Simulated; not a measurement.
The cost of calculations on Al2H2O2

Al2H2O2 has 6 atoms, and is taken here as neutral and with spin multiplicity 1. A run at the CCSD(T)/def2-TZVPP level (174 basis functions) took 33 s, on 2 threads of an Arm Neoverse V1. Every run below took under a minute.

Neighbour distances: Al–Al 2.36 Å, Al–O 1.69 to 1.73 Å, Al–H 1.59 Å, O–H 0.96 Å. Single points, run with an electronic-structure code. Settings: def2-TZVPP (174 functions). Hardware for each run: 2 threads of an Arm Neoverse V1.

Method     Energy (hartree)  Correlation energy (hartree)  HOMO–LUMO gap (eV)  Wall time  Notes
PBE-D4     −636.27396        –                             –                   2.0 s
r²SCAN-D4  −636.57602        –                             –                   4.3 s
B3LYP-D4   −636.75128        –                             –                   2.9 s
PBE0-D4    −636.31084        –                             4.42                2.7 s
ωB97M-V    −636.62781        –                             –                   9.0 s
CCSD(T)    −635.57355        −0.66134                      –                   33 s       12 frozen orbitals

At the same numerical settings on the same kind of machine, r²SCAN-D4 took about 2.1 times as long as PBE-D4, ωB97M-V about 4.5 times and CCSD(T) about 17 times.

The CCSD(T) run was launched with:
    dft run in.yaml --threads 2 --pin off --events-out ev --progress --plain --max-ram 4352MiB

Each time is the wall time of a single run on a host shared with other jobs, which makes it rough. The times of the program are those of a development build of December 2026. Unless noted, its times include a search for a lower state from other starts. The results hold for the settings shown, and need not be converged.
